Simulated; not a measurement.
# What LDA and CCSD(T) cost for CH6ClNSi

CH6ClNSi (SMILES N[SiH2]CCl) has 10 atoms, and is taken here as neutral and with spin multiplicity 1. A run at the CCSD(T)/def2-TZVPP level (230 basis functions) took 90 s, on 2 threads of an Intel Xeon 6975P-C (Granite Rapids). Every run below took under five minutes.

Neighbour distances include: C–Cl 1.79 Å, Si–N 1.71 Å, Si–C 1.89 Å, Si–H 1.48 to 1.49 Å. Single points, run with an electronic-structure code. Each run used 2 threads of an Intel Xeon 6975P-C (Granite Rapids).

| Method | Basis | Energy (hartree) | Correlation energy (hartree) | HOMO–LUMO gap (eV) | Dipole (D) | Wall time | Notes |
| --- | --- | --- | --- | --- | --- | --- | --- |
| LDA | def2-TZVPP (230 functions) | −842.75599 | – | 5.35 | – | 1.1 s |  |
| BLYP-D4 | def2-TZVPP (230 functions) | −846.21751 | – | 5.42 | – | 1.6 s |  |
| B97M-V | def2-TZVPP (230 functions) | −846.05196 | – | 6.10 | – | 6.0 s |  |
| r²SCAN-D4 | def2-TZVPP (230 functions) | −846.14284 | – | 6.06 | 1.64 | 3.4 s | also forces |
| HSE06-D4 | def2-TZVPP (230 functions) | −845.85272 | – | 7.01 | – | 2.7 s |  |
| PBE0-D4 | def2-TZVPP (230 functions) | −845.87309 | – | 7.79 | – | 2.4 s |  |
| r²SCANh-D4 | def2-TZVPP (230 functions) | −846.13614 | – | 6.94 | – | 3.8 s |  |
| B2PLYP | def2-TZVPP (230 functions) | −845.92135 | – | – | – | 4.1 s | 12 frozen orbitals |
| MP2 | def2-QZVPP (434 functions) | −845.12891 | −0.76159 | – | – | 16 s | 12 frozen orbitals |
| RPA@PBE | def2-TZVPP (230 functions) | −845.48649 | −1.19391 | – | – | 4.0 s | 12 frozen orbitals |
| CCSD(T) | def2-TZVPP (230 functions) | −845.12572 | −0.78529 | – | – | 90 s | 12 frozen orbitals |

With matching settings and hardware, B2PLYP/def2-TZVPP took about 3.9 times as long as LDA/def2-TZVPP, RPA@PBE/def2-TZVPP about 3.8 times and CCSD(T)/def2-TZVPP about 85 times. No ratio to LDA/def2-TZVPP is drawn for r²SCAN-D4/def2-TZVPP or MP2/def2-QZVPP, since the runs differ in settings.

The CCSD(T)/def2-TZVPP run was launched with `dft run in.yaml --threads 2 --pin off --events-out ev --progress --plain --max-ram 4352MiB`.

Times are wall-clock times, each measured once on a host shared with other jobs, which makes it rough. The times of the program are those of a development build of December 2026. Unless noted, its times include a search for a lower state from other starts. The results hold for the settings shown, and need not be converged.
